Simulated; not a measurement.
How long does r²SCAN take for C5H5BClN?

C5H5BClN (SMILES Bc1ccncc1Cl) has 13 atoms, and is taken here as neutral and with spin multiplicity 1. A run at the r²SCAN-D4/def2-SVP level (141 basis functions) took 1.7 s, on 2 threads of an Intel Xeon 6975P-C (Granite Rapids).

Neighbour distances include: C–Cl 1.72 Å, C–N 1.32 Å, C–C 1.38 to 1.40 Å, B–C 1.55 Å. Single points, run with an electronic-structure code. Each run used 2 threads of an Intel Xeon 6975P-C (Granite Rapids).

Method     Basis                     Energy (hartree)  HOMO–LUMO gap (eV)  Wall time  Notes
r²SCAN-D4  def2-SVP (141 functions)  −732.77680        3.09                1.7 s      no search from other starts
HF         STO-3G (49 functions)     −722.58432        –                   0.24 s

No cost ratio is given, since the runs differ in settings.

The r²SCAN-D4/def2-SVP run was launched with:
    dft run input.yaml --threads 2 --pin off --max-ram 5220MiB --events-out events.jsonl --progress --plain --runs-dir runs

Times are wall-clock times, each measured once on a host shared with other jobs, which makes it rough. The program was a development build of December 2026, and later builds may differ in speed. Unless noted, its times include a search for a lower state from other starts. Results belong to these settings; their convergence is not shown here.
